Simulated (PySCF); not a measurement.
Timings for YH2OF3: BP86 and TPSS

YH2OF3 has 7 atoms, and is taken here as neutral and with spin multiplicity 1. A run at the TPSS level (97 basis functions) needed 6.7 s in PySCF, on 2 threads of an Arm Neoverse V2, building on an earlier run.

Neighbour distances: Y–F 2.01 Å, Y–O 2.38 Å, O–H 0.97 Å. Single points with forces, run with PySCF 2.14.0. Settings: Y def2-SVP with ECP28, F def2-SVP, O def2-SVP, H def2-SVP (97 functions); density fitting; started from an earlier run. Each one ran with 2 threads of an Arm Neoverse V2.

Method  Energy (hartree)  HOMO–LUMO gap (eV)  Dipole (D)  Wall time
BP86    −414.33335        5.94                5.86        4.5 s
TPSS    −414.30071        6.01                5.87        6.7 s

No ratio is drawn from the two times, because of a start from an earlier run.

The TPSS run was launched with:
    OMP_NUM_THREADS=2 python run.py

Times are wall-clock times, each measured once on a shared host, where other jobs can slow it. The results hold for the settings shown, and need not be converged.
